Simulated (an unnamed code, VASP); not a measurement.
# Mg2H2O3: results and run times by method

The system is a crystal of composition Mg2H2O3. A run at the r²SCAN level (7 atoms, 12×12×4 k mesh) took 5.9 s in the unnamed code, on 2 threads of an Arm Neoverse V2.

Cell: 7 atoms, space group P-3m1, edges of 3.049, 3.049 and 7.283 Å, angles of 90°, 90° and 120°, 8.38 Å³ per atom. Single points with forces, stress and bands on a path, run with the unnamed code. Settings: a 12×12×4 k mesh; no spin polarisation. Each run used 2 threads of an Arm Neoverse V2.

| Method | Basis | Gap (eV) | Pressure (GPa) | Largest force (eV/Å) | Wall time |
| --- | --- | --- | --- | --- | --- |
| PBE | PAW, 420 eV | 4.11 | 5.7 | 0.356 | 2.9 s |
| r²SCAN | PAW, 500 eV | 4.79 | 0.9 | 0.066 | 5.9 s |

No ratio is drawn from the two times, since the runs differ in settings.

Starting cell: 7 atoms, space group P-3m1, edges of 3.065, 3.065 and 7.289 Å, angles of 90°, 90° and 120°, 8.47 Å³ per atom. Relaxation of cell and atoms, computed with VASP 6.6.1. Settings: plane waves to 660 eV with PAW (H, Mg, O); a 12×12×4 k mesh; no spin polarisation. r²SCAN+rVV10 result: relaxed volume 8.26 Å³/atom, gap 4.79 eV.

The r²SCAN run was launched with `dft run input.yaml --threads 2 --pin off --max-ram 3686MiB --backend cpu --events-out ev --progress --plain --runs-dir out`.

Times are wall-clock times, each measured once on a host shared with other jobs, which makes it rough. The times of the unnamed code are those of a development build of December 2026. Gaps are read on the k mesh, which can miss the band edges. The results hold for the settings shown, and need not be converged.
